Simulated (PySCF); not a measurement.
# C5H7FNO2: results and run times by method

C5H7FNO2 (SMILES COC[n+]1ccoc1F) has 16 atoms, and is taken here with a charge of +1 and with spin multiplicity 1. An NMR calculation at the B3LYP/pcSseg-1 level (188 basis functions) took 27 s in PySCF, on 1 thread of an Arm Neoverse V1.

Neighbour distances include: C–F 1.29 Å, C–O 1.29 to 1.42 Å, C–N 1.32 to 1.46 Å, C–C 1.35 Å. NMR calculations, computed with PySCF 2.14.0 (with in-house routines). Settings: pcSseg-1 (188 functions); density fitting. Hardware for each run: 1 thread of an Arm Neoverse V1.

| Method | Mean C shielding (ppm) | Mean H shielding (ppm) | HOMO–LUMO gap (eV) | Wall time | Notes |
| --- | --- | --- | --- | --- | --- |
| B3LYP | 65.7 | 26.02 | 5.78 | 27 s |  |
| CAM-B3LYP | 67.3 | 25.95 | 8.91 | 44 s | also fields on a grid |

No ratio is drawn from the two times, since the runs differ in settings.

Each time is the wall time of a single run on a host shared with other jobs, which makes it rough. Results belong to these settings; their convergence is not shown here.
